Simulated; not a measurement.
# What PBE and CCSD(T) cost for LaH3O3

LaH3O3 has 7 atoms, and is taken here as neutral and with spin multiplicity 1. A run at the CCSD(T)/def2-TZVPP level (191 basis functions) needed 50 s, on 4 threads of an Arm Neoverse V2, building on an earlier run. Every run below took under a minute.

Neighbour distances: La–O 2.16 to 2.51 Å, O–O 1.48 Å, La–H 2.17 Å, O–H 0.96 to 0.97 Å. Single points, run with an electronic-structure code. Settings: no search from other starts; core potential; started from an earlier run. Each one ran with 4 threads of an Arm Neoverse V2.

| Method | Basis | Energy (hartree) | Correlation energy (hartree) | HOMO–LUMO gap (eV) | Wall time | Notes |
| --- | --- | --- | --- | --- | --- | --- |
| BLYP-D4 | def2-TZVP (151 functions) | −259.11687 | – | 2.73 | 1.1 s |  |
| PBE-D4 | def2-TZVP (151 functions) | −258.95212 | – | 2.82 | 1.0 s |  |
| B97M-V | def2-TZVP (151 functions) | −259.09963 | – | 3.30 | 4.8 s |  |
| r²SCAN-D4 | def2-TZVP (151 functions) | −259.06582 | – | 3.50 | 2.2 s |  |
| HF | def2-TZVP (151 functions) | −257.57535 | – | 9.42 | 0.45 s |  |
| LC-ωPBE | def2-TZVP (151 functions) | −259.05141 | – | 9.06 | 1.4 s |  |
| PBE0-D4 | def2-TZVP (151 functions) | −258.91517 | – | 4.69 | 1.2 s |  |
| r²SCANh-D4 | def2-TZVP (151 functions) | −259.03533 | – | 4.17 | 2.4 s |  |
| B2PLYP | def2-TZVP (151 functions) | −258.91811 | – | – | 5.5 s | 3 frozen orbitals; also forces |
| MP2 | def2-TZVP (151 functions) | −258.51996 | −0.94461 | – | 0.75 s | 3 frozen orbitals |
| RPA@PBE | def2-TZVP (151 functions) | −258.95227 | −1.44079 | – | 2.2 s | 3 frozen orbitals |
| CCSD(T) | def2-TZVPP (191 functions) | −258.61911 | −1.03519 | – | 50 s | 3 frozen orbitals |

No ratio to PBE-D4/def2-TZVP is drawn for the higher levels, because of different settings or a start from an earlier run.

The CCSD(T)/def2-TZVPP run was launched with `dft run in.yaml --threads 4 --pin off --events-out ev --progress --plain --max-ram 3916MiB`.

Times are wall-clock times, each measured once on a host shared with other jobs, which makes it rough. The program was a development build of December 2026, and later builds may differ in speed. The results hold for the settings shown, and need not be converged.
